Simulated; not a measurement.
# Timings for MoCl4: PBE, CCSD(T) and more

MoCl4 has 5 atoms, and is taken here as neutral and with spin multiplicity 1. A run at the CCSD(T)/def2-SVP level (103 basis functions) finished in 6.3 s, on 8 threads of an Arm Neoverse V1. Every run below took under a minute.

Neighbour distances: Mo–Cl 2.23 Å. Single points, computed with an electronic-structure code. Settings: def2-SVP (103 functions); core potential. Each run used 8 threads of an Arm Neoverse V1.

| Method | Energy (hartree) | Correlation energy (hartree) | Wall time | Notes |
| --- | --- | --- | --- | --- |
| PBE | −1907.85137 | – | 1.9 s |  |
| SVWN5 | −1902.53944 | – | 1.2 s |  |
| r²SCAN | −1908.49777 | – | 3.9 s |  |
| HF | −1905.06052 | – | 1.4 s |  |
| B3LYP | −1908.64161 | – | 2.5 s |  |
| CAM-B3LYP | −1908.55734 | – | 2.5 s |  |
| ωB97M-V | −1908.38753 | – | 9.9 s |  |
| B2PLYP | −1907.83443 | – | 3.0 s | 20 frozen orbitals |
| MP2 | −1905.93162 | −0.87110 | 2.6 s | 20 frozen orbitals |
| CCSD(T) | −1905.99559 | −0.93507 | 6.3 s | 20 frozen orbitals |

No ratio to PBE is drawn for the higher levels, because of different settings or searches for a lower state. MP2 gives 93 % of the correlation energy of CCSD(T).

The CCSD(T) run was launched with `dft run input.yaml --threads 8 --pin off --max-ram 17400MiB --events-out events.jsonl --progress --plain --runs-dir runs`.

Times are wall-clock times, each measured once on a host shared with other jobs, which makes it rough. The program was a development build of December 2026, and later builds may differ in speed. Unless noted, its times include a search for a lower state from other starts. Results belong to these settings; their convergence is not shown here.
